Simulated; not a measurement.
Si7O6 at 3 levels of theory: results, times and hardware

Si7O6 has 13 atoms, and is taken here as neutral and with spin multiplicity 3, which need not be its ground state. A run at the PBE0-D4/def2-SVP level (210 basis functions) finished in 34 s, on 4 threads of an Arm Neoverse N1.

Neighbour distances: Si–Si 2.40 to 2.57 Å, Si–O 1.63 to 1.74 Å. Single points, run with an electronic-structure code. Settings: def2-SVP (210 functions); unrestricted; no search from other starts. Each run used 4 threads of an Arm Neoverse N1.

Method   Energy (hartree)  Wall time  Notes
LDA      −2465.95453       7.5 s      started from an earlier run
PBE-D4   −2475.69298       16 s       started from an earlier run
PBE0-D4  −2475.83337       34 s

No ratio to PBE-D4 is drawn for PBE0-D4, since the runs differ in settings.

The PBE0-D4 run was launched with:
    dft run in.yaml --threads 4 --pin off --events-out ev --progress --plain --max-ram 6963MiB

Times are wall-clock times, each measured once on a shared host, where other jobs can slow it. The times of the program are those of a development build of December 2026. Results belong to these settings; their convergence is not shown here.
